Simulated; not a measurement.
# Pb3F6: results and run times by method

Pb3F6 has 9 atoms, and is taken here with a charge of +1 and with spin multiplicity 2. A run at the PBE0-D4/def2-TZVP level (336 basis functions) needed 2.8 min, on 4 threads of an Arm Neoverse N1. Every run below took under five minutes.

Neighbour distances: Pb–Pb 3.63 Å, Pb–F 2.28 to 2.29 Å. Single points, run with an electronic-structure code. Settings: def2-TZVP (336 functions); unrestricted; no search from other starts; core potential. Hardware for each run: 4 threads of an Arm Neoverse N1.

| Method | Energy (hartree) | Wall time | Notes |
| --- | --- | --- | --- |
| PBE-D4 | −1177.53244 | 37 s | started from an earlier run |
| PBE0-D4 | −1177.37882 | 2.8 min |  |

No ratio is drawn from the two times, since the runs differ in settings.

The PBE0-D4 run was launched with `dft run in.yaml --threads 4 --pin off --events-out ev --progress --plain --max-ram 8704MiB`.

Times are wall-clock times, each measured once on a host shared with other jobs, which makes it rough. The program was a development build of December 2026, and later builds may differ in speed. Results belong to these settings; their convergence is not shown here.
